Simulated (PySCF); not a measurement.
# Timings for TaH4O5: BLYP, PBE0 and more

TaH4O5 has 10 atoms, and is taken here with a charge of −1 and with spin multiplicity 1. A run at the PBE0 level (122 basis functions) finished in 6.9 s in PySCF, on 2 threads of an AMD EPYC 7R43 (Zen 3), building on an earlier run.

Neighbour distances: Ta–O 1.80 to 2.03 Å, Ta–H 2.44 to 2.45 Å, O–H 0.96 to 0.97 Å. Single points with forces, computed with PySCF 2.14.0. Settings: Ta def2-SVP with ECP60, O def2-SVP, H def2-SVP (122 functions); density fitting; started from an earlier run. Each run used 2 threads of an AMD EPYC 7R43 (Zen 3).

| Method | Energy (hartree) | HOMO–LUMO gap (eV) | Wall time |
| --- | --- | --- | --- |
| BLYP | −435.49435 | 4.60 | 8.4 s |
| revPBE | −435.50317 | 4.77 | 8.5 s |
| CAM-B3LYP | −435.39242 | 9.24 | 8.8 s |
| PBE0 | −435.14266 | 7.14 | 6.9 s |

No ratio to BLYP is drawn for CAM-B3LYP or PBE0, because of a start from an earlier run.

The PBE0 run was launched with `OMP_NUM_THREADS=2 python run.py`.

Each time is the wall time of a single run on a shared host, where other jobs can slow it. Results belong to these settings; their convergence is not shown here.
